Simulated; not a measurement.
# What PBE and PBE0 cost for C7H21N3Si

C7H21N3Si has 32 atoms, and is taken here as neutral and with spin multiplicity 3, which need not be its ground state. A run at the PBE0-D4/def2-SVP level (263 basis functions) needed 66 s, on 4 threads of an Arm Neoverse V2. Every run below took under five minutes.

Neighbour distances: Si–N 1.74 Å, Si–C 1.88 Å, C–N 1.44 Å, C–H 1.10 to 1.11 Å. Single points, run with an electronic-structure code. Settings: def2-SVP (263 functions); unrestricted; no search from other starts. Each one ran with 4 threads of an Arm Neoverse V2.

| Method | Energy (hartree) | Wall time | Notes |
| --- | --- | --- | --- |
| PBE-D4 | −731.86512 | 14 s | started from an earlier run |
| r²SCAN-D4 | −732.27908 | 29 s | started from an earlier run |
| PBE0-D4 | −731.93497 | 66 s |  |

No ratio to PBE-D4 is drawn for r²SCAN-D4 or PBE0-D4, because of different settings or a start from an earlier run.

The PBE0-D4 run was launched with `dft run in.yaml --threads 4 --pin off --events-out ev --progress --plain --max-ram 6963MiB`.

Each time is the wall time of a single run on a host shared with other jobs, which makes it rough. The program was a development build of December 2026, and later builds may differ in speed. Results belong to these settings; their convergence is not shown here.
